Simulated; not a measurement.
What PBE and RPA@HSE06 cost for C10H18Ge

C10H18Ge has 29 atoms, and is taken here as neutral and with spin multiplicity 1. A run at the RPA@HSE06/6-31G* level (208 basis functions) needed 18 s, on 4 threads of an Arm Neoverse V1. Every run below took under a minute.

Neighbour distances: Ge–C 1.95 to 1.96 Å, C–C 1.34 to 1.53 Å, C–H 1.10 to 1.11 Å. Single points, computed with an electronic-structure code. Settings: no search from other starts; started from an earlier run. Each run used 4 threads of an Arm Neoverse V1.

Method     Basis                      Energy (hartree)  Correlation energy (hartree)  HOMO–LUMO gap (eV)  Dipole (D)  Wall time  Notes
PBE-D4     def2-TZVP (466 functions)  −2468.13706       –                             5.05                –           11 s
r²SCAN-D4  def2-TZVP (466 functions)  −2468.72968       –                             5.47                0.21        23 s       also forces
HF         def2-TZVP (466 functions)  −2464.60414       –                             13.22               –           21 s
B3LYP-D4   def2-TZVP (466 functions)  −2469.08718       –                             6.72                –           23 s
PBE0-D4    def2-TZVP (466 functions)  −2468.25061       –                             7.17                –           25 s
MP2        def2-SVP (262 functions)   −2465.52574       −1.60576                      –                   –           11 s       19 frozen orbitals

No ratio to PBE-D4/def2-TZVP is drawn for the higher levels, because of different settings or a start from an earlier run.

Another geometry was used too. Neighbour distances: Ge–C 1.85 to 2.14 Å, C–C 1.12 to 1.48 Å, C–H 1.00 to 1.30 Å. The geometry need not be a minimum. Single point, run with an electronic-structure code. Settings: 6-31G* (208 functions); no search from other starts. RPA@HSE06 (19 frozen orbitals) took 18 s on 4 threads of an Arm Neoverse V1. Result: energy −2466.13850 hartree, correlation energy −2.29734 hartree.

The RPA@HSE06/6-31G* run was launched with:
    dft run in.yaml --threads 4 --pin off --events-out ev --progress --plain --max-ram 6963MiB

Times are wall-clock times, each measured once on a shared host, where other jobs can slow it. The program was a development build of December 2026, and later builds may differ in speed. The results hold for the settings shown, and need not be converged.
